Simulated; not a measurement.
What PBE and PBE0 cost for C20H18S4

C20H18S4 (SMILES Cc1csc(-c2sc(-c3sc(-c4sccc4C)cc3C)cc2C)c1) has 42 atoms, and is taken here as neutral and with spin multiplicity 3, which need not be its ground state. A run at the PBE0-D4/def2-TZVP level (876 basis functions) finished in 11 s, on one NVIDIA H100 GPU and 2 threads of an AMD EPYC 7R13 (Zen 3). Every run below took under a minute.

Neighbour distances: C–S 1.72 to 1.75 Å, C–C 1.37 to 1.50 Å, C–H 1.09 to 1.10 Å. Single points, run with an electronic-structure code. Settings: def2-TZVP (876 functions); unrestricted; no search from other starts; density fitting. Each run used one NVIDIA H100 GPU and 2 threads of an AMD EPYC 7R13 (Zen 3).

Method   Energy (hartree)  Wall time  Notes
PBE-D4   −2364.40353       7.0 s      started from an earlier run
PBE0-D4  −2364.58196       11 s

No cost ratio is given, since the runs differ in settings.

The PBE0-D4 run was launched with:
    dft run in.yaml --threads 2 --pin off --events-out ev --progress --plain --max-ram 20480MiB --backend cuda --devices 0, --max-vram 18GiB

Each time is the wall time of a single run on a shared host, where other jobs can slow it. Other jobs may have used the GPU too. The program was a development build of December 2026, and later builds may differ in speed. Results belong to these settings; their convergence is not shown here.
